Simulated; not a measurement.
C4H4F2O2 at 2 levels of theory: results, times and hardware

C4H4F2O2 (SMILES FC(F)C1=COCO1) has 12 atoms, and is taken here as neutral and with spin multiplicity 1. A run at the r²SCAN-D4/def2-SVP level (132 basis functions) needed 1.7 s, on 4 threads of an Arm Neoverse V1.

Neighbour distances: C–F 1.35 Å, C–O 1.37 to 1.42 Å, C–C 1.33 to 1.49 Å, C–H 1.07 to 1.10 Å. Single points, computed with an electronic-structure code. Hardware for each run: 4 threads of an Arm Neoverse V1.

Method     Basis                     Energy (hartree)  Wall time  Notes
r²SCAN-D4  def2-SVP (132 functions)  −504.27879        1.7 s      no search from other starts
HF         STO-3G (44 functions)     −495.68017        0.16 s

No ratio is drawn from the two times, since the runs differ in settings.

The r²SCAN-D4/def2-SVP run was launched with:
    dft run input.yaml --threads 4 --pin off --max-ram 7830MiB --events-out events.jsonl --progress --plain --runs-dir runs

Times are wall-clock times, each measured once on a shared host, where other jobs can slow it. The program was a development build of December 2026, and later builds may differ in speed. Unless noted, its times include a search for a lower state from other starts. Results belong to these settings; their convergence is not shown here.
